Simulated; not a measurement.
# The cost of calculations on Si16C17

The system is a supercell of composition Si16C17 with a charge of −2 per cell. A run at the HSE06 level (33 atoms, 1×1×1 shifted k mesh) finished in 9.0 s, on one NVIDIA H100 GPU and 2 threads of an AMD EPYC 7R13 (Zen 3), building on an earlier run. Every run below took under ten seconds.

Cell: 33 atoms, edges of 6.188, 6.188 and 10.129 Å, angles of 90°, 90° and 120°, 10.18 Å³ per atom. Single points with forces, run with an electronic-structure code. Settings: a 1×1×1 shifted k mesh; no spin polarisation. Each one ran with one NVIDIA H100 GPU and 2 threads of an AMD EPYC 7R13 (Zen 3).

| Method | Basis | Gap (eV) | Largest force (eV/Å) | Wall time | Notes |
| --- | --- | --- | --- | --- | --- |
| PBE | PAW (an earlier set), 550 eV | 1.74 | 0.024 | 2.5 s |  |
| r²SCAN | PAW (an earlier set), 500 eV | 2.03 | 0.389 | 2.8 s |  |
| HSE06 | PAW (an earlier set), 420 eV | – | 0.342 | 9.0 s | started from an earlier run; also populations and analysis of states |

No ratio to PBE is drawn for r²SCAN or HSE06, since the runs differ in settings. At one k point in this cell, the results of HSE06 may be off.

Each time is the wall time of a single run on a host shared with other jobs, which makes it rough. Other jobs may have used the GPU too. The program was a development build of December 2026, and later builds may differ in speed. Gaps lie between the cell's highest filled and lowest empty level on the k mesh. The 1×1×1 mesh is coarse, and a denser one would cost more. The results hold for the settings shown, and need not be converged.
